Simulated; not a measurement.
# What PBE and CCSD(T) cost for Mg2Br2

Mg2Br2 has 4 atoms, and is taken here with a charge of +1 and with spin multiplicity 4, which need not be its ground state. A run at the CCSD(T)/def2-SVP level (100 basis functions) needed 12 s, on 4 threads of an Intel Xeon 6975P-C (Granite Rapids), building on an earlier run.

Neighbour distances: Br–Br 2.95 Å, Mg–Br 2.82 Å. Single points, computed with an electronic-structure code. Settings: unrestricted; no search from other starts. Hardware for each run: 4 threads of an Intel Xeon 6975P-C (Granite Rapids).

| Method | Basis | Energy (hartree) | Correlation energy (hartree) | Wall time | Notes |
| --- | --- | --- | --- | --- | --- |
| BLYP-D4 | def2-TZVP (160 functions) | −5548.34397 | – | 1.5 s | started from an earlier run |
| PBE-D4 | def2-TZVP (160 functions) | −5547.25275 | – | 1.4 s | started from an earlier run |
| r²SCAN-D4 | def2-TZVP (160 functions) | −5548.18876 | – | 3.0 s | started from an earlier run |
| HF | STO-3G (54 functions) | −5483.48590 | – | 0.25 s |  |
| CAM-B3LYP-D4 | def2-TZVP (160 functions) | −5548.51181 | – | 3.0 s | started from an earlier run |
| PBE0-D4 | def2-TZVP (160 functions) | −5547.46474 | – | 2.6 s | started from an earlier run |
| r²SCAN0-D4 | def2-TZVP (160 functions) | −5548.17446 | – | 3.9 s | started from an earlier run |
| MP2 | def2-TZVP (160 functions) | −5544.78936 | −0.89094 | 2.5 s | 20 frozen orbitals; started from an earlier run |
| RPA@PBE | def2-TZVP (160 functions) | −5545.21352 | −1.36304 | 2.5 s | 20 frozen orbitals; started from an earlier run |
| CCSD(T) | def2-SVP (100 functions) | −5543.63961 | −0.51178 | 12 s | 20 frozen orbitals; started from an earlier run |

No ratio to PBE-D4/def2-TZVP is drawn for the higher levels, because of different settings or a start from an earlier run.

The CCSD(T)/def2-SVP run was launched with `dft run in.yaml --threads 4 --pin off --events-out ev --progress --plain --max-ram 3916MiB`.

Each time is the wall time of a single run on a host shared with other jobs, which makes it rough. The program was a development build of December 2026, and later builds may differ in speed. Results belong to these settings; their convergence is not shown here.
